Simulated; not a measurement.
CH5AlN2O at 11 levels of theory: results, times and hardware

CH5AlN2O has 10 atoms, and is taken here as neutral and with spin multiplicity 1. A run at the CCSD(T)/def2-TZVPP level (236 basis functions) took 98 s, on 4 threads of an Arm Neoverse V1.

Neighbour distances include: Al–O 1.71 Å, Al–N 1.88 Å, Al–C 1.97 Å, C–N 1.31 to 1.33 Å. Single points, run with an electronic-structure code. Hardware for each run: 4 threads of an Arm Neoverse V1.

Method      Basis                       Energy (hartree)  Correlation energy (hartree)  HOMO–LUMO gap (eV)  Dipole (D)  Wall time  Notes
LDA         def2-TZVPP (236 functions)  −465.59676        –                             5.04                –           1.0 s
BLYP-D4     def2-TZVPP (236 functions)  −468.40349        –                             5.26                –           1.9 s
B97M-V      def2-TZVPP (236 functions)  −468.34903        –                             6.02                –           7.0 s
r²SCAN-D4   def2-TZVPP (236 functions)  −468.30139        –                             5.76                3.81        4.1 s      also forces
HSE06-D4    def2-TZVPP (236 functions)  −468.06340        –                             6.88                –           2.6 s
PBE0-D4     def2-TZVPP (236 functions)  −468.08095        –                             7.67                –           2.4 s
r²SCANh-D4  def2-TZVPP (236 functions)  −468.28595        –                             6.67                –           4.2 s
PBE-QIDH    def2-TZVPP (236 functions)  −467.95500        –                             –                   –           4.5 s      9 frozen orbitals
MP2         def2-QZVPP (448 functions)  −467.60599        −0.95256                      –                   –           16 s       9 frozen orbitals
RPA@PBE     def2-TZVPP (236 functions)  −467.98560        −1.40880                      –                   –           6.0 s      9 frozen orbitals
CCSD(T)     def2-TZVPP (236 functions)  −467.58362        −0.94835                      –                   –           98 s       9 frozen orbitals

With matching settings and hardware, PBE-QIDH/def2-TZVPP took about 4.5 times as long as LDA/def2-TZVPP, RPA@PBE/def2-TZVPP about 6.0 times and CCSD(T)/def2-TZVPP about 98 times. No ratio to LDA/def2-TZVPP is drawn for r²SCAN-D4/def2-TZVPP or MP2/def2-QZVPP, since the runs differ in settings.

The CCSD(T)/def2-TZVPP run was launched with:
    dft run in.yaml --threads 4 --pin off --events-out ev --progress --plain --max-ram 10444MiB

Times are wall-clock times, each measured once on a shared host, where other jobs can slow it. The times of the program are those of a development build of December 2026. Unless noted, its times include a search for a lower state from other starts. Results belong to these settings; their convergence is not shown here.
